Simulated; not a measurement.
# The cost of calculations on CH4FGaO2

CH4FGaO2 has 9 atoms, and is taken here with a charge of −1 and with spin multiplicity 2. A run at the HSE06-D4/6-31G* level (96 basis functions) finished in 7.0 s, on 4 threads of an Intel Xeon Platinum 8488C (Sapphire Rapids). Every run below took under a minute.

Neighbour distances include: Ga–F 1.74 Å, Ga–O 1.76 Å, C–O 1.41 Å, O–H 0.96 Å. Single points with forces, run with an electronic-structure code. Settings: unrestricted. Hardware for each run: 4 threads of an Intel Xeon Platinum 8488C (Sapphire Rapids).

| Method | Basis | Energy (hartree) | Wall time |
| --- | --- | --- | --- |
| PBE | aug-cc-pVTZ (335 functions) | −2215.31532 | 12 s |
| HSE06-D4 | 6-31G* (96 functions) | −2214.86252 | 7.0 s |

No cost ratio is given, since the runs differ in settings.

The HSE06-D4/6-31G* run was launched with `dft run in.yaml --threads 4 --pin off --events-out ev --progress --plain --max-ram 10444MiB`.

Each time is the wall time of a single run on a shared host, where other jobs can slow it. The program was a development build of December 2026, and later builds may differ in speed. Unless noted, its times include a search for a lower state from other starts. Results belong to these settings; their convergence is not shown here.
